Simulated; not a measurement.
What PBE and CCSD(T) cost for CH3ClFNOSi

CH3ClFNOSi has 9 atoms, and is taken here as neutral and with spin multiplicity 1. A run at the CCSD(T)/def2-TZVPP level (250 basis functions) took 3.7 min, on 4 threads of an Arm Neoverse V1. Every run below took under five minutes.

Neighbour distances include: Si–Cl 2.04 Å, Si–F 1.60 Å, Si–O 1.54 Å, Si–C 1.88 Å. Single points, run with an electronic-structure code. Each run used 4 threads of an Arm Neoverse V1.

Method     Basis                       Energy (hartree)  Correlation energy (hartree)  HOMO–LUMO gap (eV)  Dipole (D)  Wall time  Notes
PBE-D4     def2-TZVPP (250 functions)  −1019.07853       –                             2.74                7.28        2.7 s      also forces
r²SCAN-D4  def2-TZVPP (250 functions)  −1019.51215       –                             3.13                7.49        5.0 s      also forces
PBE0-D4    def2-TZVPP (250 functions)  −1019.13639       –                             4.89                –           3.4 s
ωB97M-V    def2-TZVPP (250 functions)  −1019.57178       –                             9.23                8.11        12 s       also forces
ωB97X-V    def2-TZVPP (250 functions)  −1019.48138       –                             9.36                –           8.0 s
B2PLYP     def2-TZVPP (250 functions)  −1019.26825       –                             –                   –           6.5 s      14 frozen orbitals
MP2        def2-QZVPP (458 functions)  −1018.34406       −1.24870                      –                   –           24 s       14 frozen orbitals
CCSD(T)    def2-TZVPP (250 functions)  −1018.28754       −1.22743                      –                   –           3.7 min    14 frozen orbitals

At the same numerical settings on the same kind of machine, r²SCAN-D4/def2-TZVPP took about 1.9 times as long as PBE-D4/def2-TZVPP, and ωB97M-V/def2-TZVPP about 4.3 times. No ratio to PBE-D4/def2-TZVPP is drawn for the other higher levels, since the runs differ in settings.

The CCSD(T)/def2-TZVPP run was launched with:
    dft run in.yaml --threads 4 --pin off --events-out ev --progress --plain --max-ram 10444MiB

Times are wall-clock times, each measured once on a shared host, where other jobs can slow it. The times of the program are those of a development build of December 2026. Unless noted, its times include a search for a lower state from other starts. The results hold for the settings shown, and need not be converged.
